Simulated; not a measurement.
# MgLa: results and run times by method

The system is a crystal of composition MgLa. A relaxation of cell and atoms at the r²SCAN level (2 atoms, 8×8×8 k mesh) took 12 s, on 2 threads of an Arm Neoverse V1.

Starting cell: 2 atoms, space group Pm-3m, edges of 3.965 Å, angles of 90°, 31.17 Å³ per atom. Relaxations of cell and atoms, computed with an electronic-structure code. Settings: no spin polarisation.

| Method | Basis | k mesh | Relaxed volume (Å³/atom) | Gap (eV) | Wall time | Hardware | Notes |
| --- | --- | --- | --- | --- | --- | --- | --- |
| LDA | PAW, 420 eV | 10×10×10 | 28.69 | none | 30 s | 1 thread, Arm Neoverse N1 | also fields on a grid |
| PBE-D3(BJ) | PAW, 420 eV | 10×10×10 | 29.57 | none | 25 s | 1 thread, Arm Neoverse N1 | also fields on a grid |
| r²SCAN | PAW (an earlier set), 500 eV | 8×8×8 | 31.68 | none | 12 s | 2 threads, Arm Neoverse V1 |  |

No ratio to PBE-D3(BJ) is drawn for r²SCAN, since the runs differ in hardware and settings.

The r²SCAN run was launched with `dft run input.yaml --threads 2 --pin off --max-ram 5632MiB --backend cpu --events-out ev --progress --plain --runs-dir out`.

Each time is the wall time of a single run on a shared host, where other jobs can slow it. The times of the program are those of a development build of December 2026. Results belong to these settings; their convergence is not shown here.
